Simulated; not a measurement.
# The cost of calculations on CsAlF4

The system is a periodic cell of composition CsAlF4. A run at the r²SCAN level (60 atoms, 3×3×3 k mesh) took 2.8 min, on 4 threads of an Arm Neoverse V1.

Starting cell: 60 atoms, space group I-4c2, edges of 10.698 Å, angles of 113°, 113° and 102.6°, 15.54 Å³ per atom. Relaxation of the atoms, computed with an electronic-structure code. Further output: populations and field gradients. Settings: plane waves to 420 eV with PAW; a 3×3×3 k mesh; no spin polarisation. PBE took 6.0 min on 4 threads of an Arm Neoverse V1. Result: gap 7.19 eV.

Another cell: 60 atoms, space group I4/mcm, edges of 10.698 Å, angles of 113°, 113° and 102.6°, 15.54 Å³ per atom. Single point with forces, stress, populations and field gradients, computed with an electronic-structure code. Settings: plane waves to 500 eV with PAW; a 3×3×3 k mesh; no spin polarisation. r²SCAN took 2.8 min on 4 threads of an Arm Neoverse V1. Result: gap 8.08 eV, pressure −0.8 GPa, largest force 0.351 eV/Å.

The r²SCAN run was launched with `dft run input.yaml --threads 4 --pin off --max-ram 8192MiB --backend cpu --events-out ev --progress --plain --runs-dir out`.

Each time is the wall time of a single run on a host shared with other jobs, which makes it rough. The times of the program are those of a development build of December 2026. Gaps are read on the k mesh, which can miss the band edges. Results belong to these settings; their convergence is not shown here.
